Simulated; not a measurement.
# How long does CCSD(T) take for CHClLiSi?

CHClLiSi has 5 atoms, and is taken here with a charge of +1 and with spin multiplicity 1. A run at the CCSD(T)/def2-TZVPP level (148 basis functions) finished in 11 s, on 2 threads of an Arm Neoverse V2. Every run below took under a minute.

Neighbour distances: Si–Cl 2.00 Å, Si–C 1.68 Å, Li–C 2.08 Å, C–H 1.09 Å. Single points, computed with an electronic-structure code. Each run used 2 threads of an Arm Neoverse V2.

| Method | Basis | Energy (hartree) | Correlation energy (hartree) | HOMO–LUMO gap (eV) | Wall time | Notes |
| --- | --- | --- | --- | --- | --- | --- |
| PBE0 | def2-TZVPD (152 functions) | −795.32104 | – | 3.66 | 2.4 s | also forces |
| CCSD(T) | def2-TZVPP (148 functions) | −794.63418 | −0.55024 | – | 11 s | 11 frozen orbitals |

No cost ratio is given, since the runs differ in settings.

Another geometry was used too. Neighbour distances: Si–Cl 1.93 Å, Si–C 1.72 Å, Li–C 2.02 Å, C–H 1.09 Å. Single point, computed with an electronic-structure code. Settings: def2-SVP (64 functions); no search from other starts. r²SCAN-D4 took 0.94 s on 2 threads of an Arm Neoverse V2. Result: energy −795.26418 hartree.

The CCSD(T)/def2-TZVPP run was launched with `dft run input.yaml --threads 2 --pin off --max-ram 4350MiB --events-out events.jsonl --progress --plain --runs-dir runs`.

Each time is the wall time of a single run on a host shared with other jobs, which makes it rough. The program was a development build of December 2026, and later builds may differ in speed. Unless noted, its times include a search for a lower state from other starts. The results hold for the settings shown, and need not be converged.
